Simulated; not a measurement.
# CH5GeK: results and run times by method

CH5GeK has 8 atoms, and is taken here as neutral and with spin multiplicity 1. A run at the CCSD(T)/def2-TZVP level (142 basis functions) took 24 s, on 2 threads of an Intel Xeon at 2.7 GHz. Every run below took under a minute.

Neighbour distances include: K–Ge 3.20 Å, Ge–C 2.10 Å, K–C 3.14 Å, Ge–H 1.66 Å. Single points, computed with an electronic-structure code. Hardware for each run: 2 threads of an Intel Xeon at 2.7 GHz.
- PBE0 (def2-TZVPD, 172 functions; also forces): 5.4 s; energy −2717.56470 hartree, HOMO–LUMO gap 3.18 eV, dipole 9.78 D
- CCSD(T) (def2-TZVP, 142 functions; 15 frozen orbitals): 24 s; energy −2715.96058 hartree, correlation energy −0.66274 hartree

No ratio is drawn from the two times, since the runs differ in settings.

The CCSD(T)/def2-TZVP run was launched with `dft run input.yaml --threads 2 --pin off --max-ram 4350MiB --events-out events.jsonl --progress --plain --runs-dir runs`.

Each time is the wall time of a single run on a host shared with other jobs, which makes it rough. The program was a development build of December 2026, and later builds may differ in speed. Unless noted, its times include a search for a lower state from other starts. Results belong to these settings; their convergence is not shown here.
